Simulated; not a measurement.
# The cost of calculations on Mo2O5

Mo2O5 has 7 atoms, and is taken here as neutral and with spin multiplicity 1. A run at the PBE0-D4/def2-TZVPD level (280 basis functions) finished in 3.7 s, on 4 threads of an Intel Xeon 6975P-C (Granite Rapids). Every run below took under ten seconds.

Neighbour distances: Mo–Mo 2.89 Å, Mo–O 1.73 to 1.91 Å. Single points, run with an electronic-structure code. Settings: def2-TZVPD (280 functions); no search from other starts; core potential. Each run used 4 threads of an Intel Xeon 6975P-C (Granite Rapids).

| Method | Energy (hartree) | HOMO–LUMO gap (eV) | Wall time | Notes |
| --- | --- | --- | --- | --- |
| PBE-D4 | −512.66343 | 1.36 | 2.4 s | started from an earlier run |
| r²SCAN-D4 | −512.84012 | 1.63 | 3.7 s | started from an earlier run |
| PBE0-D4 | −512.47274 | 3.06 | 3.7 s |  |

No ratio to PBE-D4 is drawn for r²SCAN-D4 or PBE0-D4, because of different settings or a start from an earlier run.

The PBE0-D4 run was launched with `dft run in.yaml --threads 4 --pin off --events-out ev --progress --plain --max-ram 4787MiB`.

Each time is the wall time of a single run on a host shared with other jobs, which makes it rough. The program was a development build of December 2026, and later builds may differ in speed. Results belong to these settings; their convergence is not shown here.
